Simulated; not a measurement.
# The cost of calculations on CH6FNSi3

CH6FNSi3 (SMILES N#C[SiH2][SiH2][SiH2]F) has 12 atoms, and is taken here as neutral and with spin multiplicity 1. A run at the CCSD(T)/def2-SVP level (126 basis functions) needed 9.0 s, on 2 threads of an Intel Xeon 6975P-C (Granite Rapids). Every run below took under a minute.

Neighbour distances include: Si–Si 2.35 Å, Si–F 1.64 Å, Si–C 1.86 Å, C–N 1.16 Å. Single points, computed with an electronic-structure code. Each one ran with 2 threads of an Intel Xeon 6975P-C (Granite Rapids).

| Method | Basis | Energy (hartree) | Correlation energy (hartree) | Wall time | Notes |
| --- | --- | --- | --- | --- | --- |
| MP2 | def2-TZVPP (303 functions) | −1063.17080 | −0.95042 | 11 s | 18 frozen orbitals |
| CCSD(T) | def2-SVP (126 functions) | −1062.50903 | −0.84035 | 9.0 s | 18 frozen orbitals |

No ratio is drawn from the two times, since the runs differ in settings.

Another geometry was used too. Neighbour distances include: Si–Si 2.31 to 2.33 Å, Si–F 1.62 Å, Si–C 1.87 Å, C–N 1.15 Å. Single point, run with an electronic-structure code. Settings: def2-SVP (126 functions); no search from other starts. r²SCAN-D4 took 1.5 s on 2 threads of an Intel Xeon 6975P-C (Granite Rapids). Result: energy −1064.21472 hartree, HOMO–LUMO gap 5.94 eV.

The CCSD(T)/def2-SVP run was launched with `dft run input.yaml --threads 2 --pin off --max-ram 5220MiB --events-out events.jsonl --progress --plain --runs-dir runs`.

Times are wall-clock times, each measured once on a shared host, where other jobs can slow it. The program was a development build of December 2026, and later builds may differ in speed. Unless noted, its times include a search for a lower state from other starts. The results hold for the settings shown, and need not be converged.
